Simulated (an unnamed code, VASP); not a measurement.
# NaCo2O3: results and run times by method

The system is a periodic cell of composition NaCo2O3. A run at the r²SCAN level (12 atoms, 4×4×4 k mesh) needed 9.6 min in VASP, with 4 MPI ranks on an Intel Xeon 6975P-C (Granite Rapids).

Starting cell: 12 atoms, edges of 5.188, 5.899 and 5.901 Å, angles of 60.3°, 89.6° and 89.6°, 13.07 Å³ per atom. Relaxation of cell and atoms, run with the unnamed code. Further output: populations. Settings: plane waves to 420 eV with PAW; a 4×4×4 k mesh; spin-polarised; PBE. Result: relaxed volume 12.64 Å³/atom, no gap.

Cell: 12 atoms, edges of 5.188, 5.899 and 5.901 Å, angles of 60.3°, 89.6° and 89.6°, 13.07 Å³ per atom. Its atoms' positions may differ from those above. Single point with forces, stress, populations and fields on a grid, run with VASP 6.6.1. Settings: plane waves to 520 eV with PAW (Co, Na_pv, O); a 4×4×4 k mesh; spin-polarised. r²SCAN took 9.6 min with 4 MPI ranks on an Intel Xeon 6975P-C (Granite Rapids). Result: no gap, pressure −3.8 GPa, largest force 0.043 eV/Å, net moment 14.00 μB.

The time of r²SCAN includes a first step with PBE, which took 2.6 min.

Each step of the r²SCAN run was launched with `mpirun -np 4 vasp_std > vasp.out`.

Each time is the wall time of a single run on a host shared with other jobs, which makes it rough. The unnamed code was a development build of December 2026. Results belong to these settings; their convergence is not shown here.
